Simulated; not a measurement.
# What PBE and HSE06 cost for Sr16Ti16CO48

The system is a supercell of composition Sr16Ti16CO48. A run at the HSE06 level (81 atoms, 1×1×1 k mesh) finished in 2.7 min, on 8 threads of an Arm Neoverse V2.

Cell: 81 atoms, edges of 11.134 Å, angles of 60°, 12.05 Å³ per atom. Single points with forces, computed with an electronic-structure code. Settings: no spin polarisation. Each run used 8 threads of an Arm Neoverse V2.
- PBE (plane waves to 420 eV with PAW (an earlier set); 1×1×1 shifted mesh): 13 s; gap 0.70 eV, largest force 0.285 eV/Å
- r²SCAN (plane waves to 500 eV with PAW (an earlier set); 1×1×1 mesh): 16 s; gap 0.79 eV, largest force 0.398 eV/Å
- HSE06 (plane waves to 420 eV with PAW (an earlier set); 1×1×1 mesh): 2.7 min; gap 1.48 eV, largest force 1.241 eV/Å

No ratio to PBE is drawn for r²SCAN or HSE06, since the runs differ in settings.

The HSE06 run was launched with `dft run input.yaml --threads 8 --pin off --max-ram 19783MiB --backend cpu --events-out ev --progress --plain --runs-dir out`.

Times are wall-clock times, each measured once on a shared host, where other jobs can slow it. The program was a development build of December 2026, and later builds may differ in speed. Gaps lie between the cell's highest filled and lowest empty level on the k mesh. The results hold for the settings shown, and need not be converged.
